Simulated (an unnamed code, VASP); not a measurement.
# How long does r²SCAN take for CsTaF6?

The system is a crystal of composition CsTaF6. A run at the r²SCAN level (8 atoms, 5×5×5 k mesh) needed 11 min in VASP, with 1 MPI rank on an AMD EPYC 7R13 (Zen 3).

Cell: 8 atoms, space group R-3, edges of 5.318 Å, angles of 96°, 18.48 Å³ per atom. Single point with forces and stress, run with the unnamed code. Settings: plane waves to 420 eV with PAW; a 4×4×4 k mesh; no spin polarisation. PBE result: gap 6.92 eV, pressure 6.1 GPa, largest force 1.222 eV/Å.

The forces show that the atoms are well away from equilibrium.

Another cell: 8 atoms, space group R-3, edges of 5.255 Å, angles of 96°, 17.83 Å³ per atom. Single point with forces, stress and fields on a grid, run with VASP 6.6.1. Settings: plane waves to 660 eV with PAW (Cs_sv, F, Ta_pv); a 5×5×5 k mesh; no spin polarisation. r²SCAN took 11 min with 1 MPI rank on an AMD EPYC 7R13 (Zen 3). Result: gap 7.71 eV, pressure 7.9 GPa, largest force 1.927 eV/Å.

The forces show that the atoms are well away from equilibrium. The time of r²SCAN includes a first step with PBE, which took 2.4 min. A busy host probably lengthened the run of r²SCAN.

Each step of the r²SCAN run was launched with `mpirun -np 1 vasp_std > vasp.out`.

Times are wall-clock times, each measured once on a shared host, where other jobs can slow it. The unnamed code was a development build of December 2026. Gaps are read on the k mesh, which can miss the band edges. The results hold for the settings shown, and need not be converged.
